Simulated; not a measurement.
# How long does CCSD(T) take for B2H5O?

B2H5O has 8 atoms, and is taken here with a charge of +1 and with spin multiplicity 1. A run at the CCSD(T)/def2-TZVPP level (163 basis functions) finished in 19 s, on 2 threads of an Arm Neoverse V1. Every run below took under a minute.

Neighbour distances: B–O 1.45 Å, O–H 0.97 Å, B–H 1.18 Å. Single points, computed with an electronic-structure code. Settings: def2-TZVPP (163 functions). Each one ran with 2 threads of an Arm Neoverse V1.
- PBE-D4: 1.5 s; energy −127.51836 hartree
- r²SCAN-D4: 2.8 s; energy −127.62127 hartree
- B3LYP-D4: 1.8 s; energy −127.72350 hartree
- PBE0-D4: 1.8 s; energy −127.54133 hartree, HOMO–LUMO gap 8.45 eV
- ωB97M-V: 6.0 s; energy −127.64053 hartree
- CCSD(T) (3 frozen orbitals): 19 s; energy −127.43549 hartree, correlation energy −0.47293 hartree

On like hardware and at like settings, r²SCAN-D4 took about 1.8 times as long as PBE-D4, ωB97M-V about 4.0 times and CCSD(T) about 13 times.

The CCSD(T) run was launched with `dft run in.yaml --threads 2 --pin off --events-out ev --progress --plain --max-ram 4352MiB`.

Times are wall-clock times, each measured once on a shared host, where other jobs can slow it. The times of the program are those of a development build of December 2026. Unless noted, its times include a search for a lower state from other starts. The results hold for the settings shown, and need not be converged.
